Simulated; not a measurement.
# The cost of calculations on C2H8MgN2

C2H8MgN2 has 13 atoms, and is taken here as neutral and with spin multiplicity 1. A run at the r²SCAN-D4/def2-SVP level (114 basis functions) needed 1.9 s, on 2 threads of an Intel Xeon Platinum 8488C (Sapphire Rapids).

Neighbour distances include: Mg–C 2.18 Å, C–N 1.43 Å, C–C 1.52 Å, N–H 1.01 to 1.02 Å. No bond of normal length joins C2H5MgN and NH3, which come within 2.02 Å. Single points, computed with an electronic-structure code. Hardware for each run: 2 threads of an Intel Xeon Platinum 8488C (Sapphire Rapids).

| Method | Basis | Energy (hartree) | HOMO–LUMO gap (eV) | Wall time | Notes |
| --- | --- | --- | --- | --- | --- |
| r²SCAN-D4 | def2-SVP (114 functions) | −390.15388 | 0.79 | 1.9 s | no search from other starts |
| HF | STO-3G (37 functions) | −383.84765 | – | 0.18 s |  |

No cost ratio is given, since the runs differ in settings.

The r²SCAN-D4/def2-SVP run was launched with `dft run input.yaml --threads 2 --pin off --max-ram 5220MiB --events-out events.jsonl --progress --plain --runs-dir runs`.

Each time is the wall time of a single run on a shared host, where other jobs can slow it. The program was a development build of December 2026, and later builds may differ in speed. Unless noted, its times include a search for a lower state from other starts. The results hold for the settings shown, and need not be converged.
